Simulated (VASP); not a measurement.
# Ir3B2Ge: results and run times by method

The system is a crystal of composition Ir3B2Ge. A relaxation of cell and atoms at the r²SCAN level (6 atoms, 4×4×6 k mesh) needed 18 min in VASP, with 1 MPI rank on an Intel Xeon.

Starting cell: 6 atoms, space group P6/mmm, edges of 5.286, 5.286 and 2.972 Å, angles of 90°, 90° and 120°, 11.99 Å³ per atom. Relaxations of cell and atoms, computed with VASP 6.6.1. Settings: a 4×4×6 k mesh; no spin polarisation. Hardware for each run: 1 MPI rank on an Intel Xeon.
- revPBE (plane waves to 500 eV with PAW (B, Ge_d, Ir)): 5.1 min; relaxed volume 13.47 Å³/atom, no gap
- r²SCAN (plane waves to 550 eV with PAW (B, Ge_d, Ir)): 18 min; relaxed volume 13.17 Å³/atom, no gap

No cost ratio is given, since the runs differ in settings. The time of r²SCAN includes a first relaxation with PBE, which took 4.1 min.

Each step of the r²SCAN run was launched with `mpirun -np 1 vasp_std > vasp.out`.

Times are wall-clock times, each measured once on a shared host, where other jobs can slow it. The results hold for the settings shown, and need not be converged.
